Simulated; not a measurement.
# What LDA and CCSD(T) cost for C7H13ClO2

C7H13ClO2 (SMILES CCCCOC(=O)CCCl) has 23 atoms, and is taken here as neutral and with spin multiplicity 1. A run at the CCSD(T)/def2-TZVPP level (503 basis functions) needed 50 s, on one NVIDIA H100 GPU and 4 threads of an AMD EPYC 7R13 (Zen 3). Every run below took under a minute.

Neighbour distances: C–Cl 1.78 Å, C–O 1.20 to 1.44 Å, C–C 1.50 to 1.52 Å, C–H 1.09 to 1.10 Å. Single points, computed with an electronic-structure code. Each run used one NVIDIA H100 GPU and 4 threads of an AMD EPYC 7R13 (Zen 3).

| Method | Basis | Energy (hartree) | Correlation energy (hartree) | HOMO–LUMO gap (eV) | Dipole (D) | Wall time | Notes |
| --- | --- | --- | --- | --- | --- | --- | --- |
| LDA | def2-TZVPP (503 functions) | −880.29840 | – | 5.49 | – | 2.6 s |  |
| revPBE-D4 | def2-TZVPP (503 functions) | −885.26718 | – | 5.57 | – | 3.3 s |  |
| B97M-V | def2-TZVPP (503 functions) | −885.27180 | – | 6.39 | – | 3.3 s |  |
| r²SCAN-D4 | def2-TZVPP (503 functions) | −885.15916 | – | 6.14 | 2.69 | 4.3 s | also forces |
| HSE06-D4 | def2-TZVPP (503 functions) | −884.76375 | – | 7.49 | – | 3.0 s |  |
| PBE0-D4 | def2-TZVPP (503 functions) | −884.79622 | – | 8.29 | – | 2.4 s |  |
| r²SCAN0-D4 | def2-TZVPP (503 functions) | −885.10939 | – | 8.68 | – | 4.7 s |  |
| B2PLYP | def2-TZVPP (503 functions) | −884.93896 | – | – | – | 3.9 s | 14 frozen orbitals |
| MP2 | def2-QZVPP (973 functions) | −884.08225 | −1.97636 | – | – | 6.5 s | 14 frozen orbitals |
| RPA@PBE | def2-TZVPP (503 functions) | −884.95219 | −2.98818 | – | – | 4.7 s | 14 frozen orbitals |
| CCSD(T) | def2-TZVPP (503 functions) | −884.07696 | −2.00297 | – | – | 50 s | 14 frozen orbitals |

No ratio to LDA/def2-TZVPP is drawn for the higher levels, because of different settings or a GPU on a shared host.

The CCSD(T)/def2-TZVPP run was launched with `dft run in.yaml --threads 4 --pin off --events-out ev --progress --plain --max-ram 41984MiB --backend cuda --devices 0, --max-vram 37GiB`.

Times are wall-clock times, each measured once on a shared host, where other jobs can slow it. Other jobs may have used the GPU too. The times of the program are those of a development build of December 2026. Unless noted, its times include a search for a lower state from other starts. Results belong to these settings; their convergence is not shown here.
